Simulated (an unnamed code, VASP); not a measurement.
# How long does r²SCAN take for NiSe2?

The system is a crystal of composition NiSe2. A relaxation of cell and atoms at the r²SCAN+rVV10 level (6 atoms, 8×8×8 k mesh) took 3.9 min in the unnamed code, on 2 threads of an AMD EPYC (Zen 3).

Starting cell: 6 atoms, space group I4_1/amd, edges of 6.112 Å, angles of 134.2°, 134.2° and 66.8°, 19.25 Å³ per atom. Relaxation of cell and atoms, run with the unnamed code. Settings: plane waves to 500 eV with PAW; an 8×8×8 k mesh; no spin polarisation. r²SCAN+rVV10 took 3.9 min on 2 threads of an AMD EPYC (Zen 3). Result: relaxed volume 19.43 Å³/atom, no gap.

Another cell: 6 atoms, edges of 5.917, 6.685 and 5.920 Å, angles of 135.7°, 134.9° and 62.8°, 19.20 Å³ per atom. Single point with forces and stress, computed with VASP 6.6.1. Settings: plane waves to 600 eV with PAW (Ni, Se); a 6×6×6 k mesh; no spin polarisation; PBEsol. Result: no gap, pressure 0.2 GPa, largest force 0.021 eV/Å.

The r²SCAN+rVV10 run was launched with `dft run input.yaml --threads 2 --pin off --max-ram 2211MiB --backend cpu --events-out ev --progress --plain --runs-dir out`.

Times are wall-clock times, each measured once on a host shared with other jobs, which makes it rough. The times of the unnamed code are those of a development build of December 2026. The results hold for the settings shown, and need not be converged.
